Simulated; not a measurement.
# C4H6MoN2O4: results and run times by method

C4H6MoN2O4 has 17 atoms, and is taken here as neutral and with spin multiplicity 3, which need not be its ground state. A run at the RPA@PBE/def2-TZVP level (386 basis functions) took 10 s, on one NVIDIA H100 GPU and 2 threads of an AMD EPYC 7R13 (Zen 3), building on an earlier run.

Neighbour distances: Mo–N 2.45 Å, Mo–C 2.00 to 2.03 Å, C–O 1.17 to 1.18 Å, N–H 1.03 Å. Single points, computed with an electronic-structure code. Settings: unrestricted; no search from other starts.

| Method | Basis | Energy (hartree) | Correlation energy (hartree) | Wall time | Hardware | Notes |
| --- | --- | --- | --- | --- | --- | --- |
| PBE-D4 | def2-TZVP (386 functions) | −634.41392 | – | 9.0 s | 1 × NVIDIA H100 + 2 threads, AMD EPYC 7R13 (Zen 3) | core potential; started from an earlier run |
| r²SCAN-D4 | def2-TZVP (386 functions) | −634.73202 | – | 11 s | 1 × NVIDIA H100 + 2 threads, AMD EPYC 7R13 (Zen 3) | core potential; started from an earlier run |
| HF | STO-3G (83 functions) | −4491.82632 | – | 6.5 s | 2 threads, AMD EPYC 7R13 (Zen 3) |  |
| LC-ωPBE | def2-TZVP (386 functions) | −634.56514 | – | 18 s | 1 × NVIDIA H100 + 2 threads, AMD EPYC 7R13 (Zen 3) | core potential; started from an earlier run |
| PBE0-D4 | def2-TZVP (386 functions) | −634.33069 | – | 13 s | 1 × NVIDIA H100 + 2 threads, AMD EPYC 7R13 (Zen 3) | core potential; started from an earlier run |
| r²SCANh-D4 | def2-TZVP (386 functions) | −634.66112 | – | 22 s | 1 × NVIDIA H100 + 2 threads, AMD EPYC 7R13 (Zen 3) | core potential; started from an earlier run |
| B2PLYP | def2-TZVP (386 functions) | −634.46043 | – | 12 s | 1 × NVIDIA H100 + 2 threads, AMD EPYC 7R13 (Zen 3) | 10 frozen orbitals; core potential; started from an earlier run |
| RPA@PBE | def2-TZVP (386 functions) | −634.58654 | −3.64604 | 10 s | 1 × NVIDIA H100 + 2 threads, AMD EPYC 7R13 (Zen 3) | 10 frozen orbitals; core potential; started from an earlier run |

No ratio to PBE-D4/def2-TZVP is drawn for the higher levels, because of a start from an earlier run.

The RPA@PBE/def2-TZVP run was launched with `dft run in.yaml --threads 2 --pin off --events-out ev --progress --plain --max-ram 32768MiB --backend cuda --devices 0, --max-vram 18GiB`.

Each time is the wall time of a single run on a shared host, where other jobs can slow it. Other jobs may have used the GPU too. The program was a development build of December 2026, and later builds may differ in speed. Results belong to these settings; their convergence is not shown here.
